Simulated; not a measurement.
Timings for C18H15O3P: PBE, PBE0 and more

C18H15O3P (SMILES O=P(O)(O)c1ccc(-c2ccc(-c3ccccc3)cc2)cc1) has 37 atoms, and is taken here as neutral and with spin multiplicity 3, which need not be its ground state. A run at the PBE0-D4/def2-TZVP level (778 basis functions) needed 9.5 s, on one NVIDIA H100 GPU and 2 threads of an AMD EPYC 7R13 (Zen 3). Every run below took under ten seconds.

Neighbour distances include: P–O 1.49 to 1.64 Å, C–P 1.79 Å, C–C 1.39 to 1.48 Å, O–H 0.97 Å. Single points, run with an electronic-structure code. Settings: unrestricted; no search from other starts. Each run used one NVIDIA H100 GPU and 2 threads of an AMD EPYC 7R13 (Zen 3).

Method   Basis                      Energy (hartree)  Dipole (D)  Wall time  Notes
PBE-D4   def2-TZVP (778 functions)  −1261.11412       –           7.5 s      density fitting; started from an earlier run
SVWN5    def2-SVP (387 functions)   −1252.01580       3.38        6.0 s      also forces
PBE0-D4  def2-TZVP (778 functions)  −1261.18416       –           9.5 s      density fitting

No ratio to PBE-D4/def2-TZVP is drawn for PBE0-D4/def2-TZVP, since the runs differ in settings.

The PBE0-D4/def2-TZVP run was launched with:
    dft run in.yaml --threads 2 --pin off --events-out ev --progress --plain --max-ram 32768MiB --backend cuda --devices 0, --max-vram 18GiB

Each time is the wall time of a single run on a shared host, where other jobs can slow it. Other jobs may have used the GPU too. The program was a development build of December 2026, and later builds may differ in speed. The results hold for the settings shown, and need not be converged.
